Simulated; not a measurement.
# The cost of calculations on CuSi2H4F

CuSi2H4F (SMILES [F][Cu-][SiH+][SiH3]) has 8 atoms, and is taken here as neutral and with spin multiplicity 1. A run at the r²SCAN-D4/def2-SVP level (101 basis functions) took 8.4 s, on 1 thread of an AMD EPYC (Zen 3). Every run below took under ten seconds.

Neighbour distances: Cu–Si 2.23 Å, Cu–F 1.72 Å, Si–Si 2.36 Å, Si–H 1.47 to 1.50 Å. Single points, run with an electronic-structure code. Each one ran with 1 thread of an AMD EPYC (Zen 3).

| Method | Basis | Energy (hartree) | HOMO–LUMO gap (eV) | Wall time | Notes |
| --- | --- | --- | --- | --- | --- |
| r²SCAN-D4 | def2-SVP (101 functions) | −2321.12608 | 1.37 | 8.4 s | no search from other starts |
| HF | STO-3G (45 functions) | −2291.82852 | – | 9.3 s |  |

No cost ratio is given, since the runs differ in settings.

The r²SCAN-D4/def2-SVP run was launched with `dft run input.yaml --threads 1 --pin off --max-ram 2610MiB --events-out events.jsonl --progress --plain --runs-dir runs`.

Each time is the wall time of a single run on a shared host, where other jobs can slow it. The times of the program are those of a development build of December 2026. Unless noted, its times include a search for a lower state from other starts. Results belong to these settings; their convergence is not shown here.
